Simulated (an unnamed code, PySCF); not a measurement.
# How long does CCSD(T) take for C4H10OS?

C4H10OS (SMILES CCOCSC) has 16 atoms, and is taken here as neutral and with spin multiplicity 1. A run at the CCSD(T)/def2-SVP level (138 basis functions) needed 6.0 s in the unnamed code, on 4 threads of an AMD EPYC 9R45 (Zen 5).

Neighbour distances: C–S 1.81 to 1.86 Å, C–O 1.37 to 1.42 Å, C–C 1.53 Å, C–H 1.08 to 1.10 Å. TDDFT calculations with polarisability, computed with PySCF 2.14.0 (with in-house routines). Settings: density fitting. Each run used 1 thread of an Arm Neoverse V1.
- BLYP (STO-3G, 44 functions; 1 singlet and 5 triplets; continuum solvent, chloroform): lowest singlet excitation 7.00 eV, HOMO–LUMO gap 6.65 eV
- BP86 (def2-SVPD, 210 functions; 6 singlets and 5 triplets; Tamm–Dancoff; continuum solvent, chloroform): lowest singlet excitation 5.05 eV, HOMO–LUMO gap 4.93 eV
- PBE0 (def2-SVPD, 210 functions; 6 singlets and 2 triplets): lowest singlet excitation 5.25 eV, HOMO–LUMO gap 6.80 eV

No ratio to BLYP/STO-3G is drawn for PBE0/def2-SVPD, since the runs differ in settings.

Another geometry was used too. Neighbour distances: C–S 1.82 to 1.84 Å, C–O 1.39 to 1.42 Å, C–C 1.52 Å, C–H 1.10 to 1.11 Å. Single points, run with the unnamed code. Each one ran with 4 threads of an AMD EPYC 9R45 (Zen 5).
- MP2 (def2-TZVPP, 337 functions; 10 frozen orbitals): 2.6 s; energy −630.88887 hartree, correlation energy −1.11812 hartree
- CCSD(T) (def2-SVP, 138 functions; 10 frozen orbitals): 6.0 s; energy −630.36089 hartree, correlation energy −0.99389 hartree

No ratio is drawn from the two times, since the runs differ in settings.

Another geometry was used too. Neighbour distances: C–S 1.81 to 1.84 Å, C–O 1.38 to 1.42 Å, C–C 1.52 Å, C–H 1.08 to 1.10 Å. Single point, run with the unnamed code. Settings: def2-SVP (138 functions); no search from other starts. r²SCAN-D4 took 0.58 s on 4 threads of an AMD EPYC 9R45 (Zen 5). Result: energy −631.38021 hartree.

The CCSD(T)/def2-SVP run was launched with `dft run input.yaml --threads 4 --pin off --max-ram 7830MiB --events-out events.jsonl --progress --plain --runs-dir runs`.

Times are wall-clock times, each measured once on a host shared with other jobs, which makes it rough. The unnamed code was a development build of December 2026, and later builds may differ in speed. Unless noted, its times include a search for a lower state from other starts. The results hold for the settings shown, and need not be converged.
